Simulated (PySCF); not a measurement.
# C7H11GeNO at 2 levels of theory: results, times and hardware

C7H11GeNO (SMILES CC(=O)c1c[c]([GeH3])cn1C) has 21 atoms, and is taken here as neutral and with spin multiplicity 1. A run at the B3LYP/6-31G* level (180 basis functions) finished in 18 s in PySCF, on 1 thread of an Arm Neoverse V1. Every run below took under five minutes.

Neighbour distances include: Ge–C 1.93 Å, C–O 1.22 Å, C–N 1.34 to 1.44 Å, C–C 1.39 to 1.51 Å. Single point, run with PySCF 2.14.0 (with in-house routines). Settings: 6-31G* (180 functions); density fitting. B3LYP took 18 s on 1 thread of an Arm Neoverse V1. Result: energy −2480.08066 hartree, HOMO–LUMO gap 5.20 eV, dipole 1.31 D.

The geometry is the same as above. NMR calculation, run with PySCF 2.14.0 (with in-house routines). Settings: 6-31G* (180 functions); density fitting. KT2 took 60 s on 1 thread of an Arm Neoverse V1. Result: mean C shielding 99.6 ppm, mean H shielding 28.42 ppm, HOMO–LUMO gap 3.75 eV.

Times are wall-clock times, each measured once on a host shared with other jobs, which makes it rough. The results hold for the settings shown, and need not be converged.
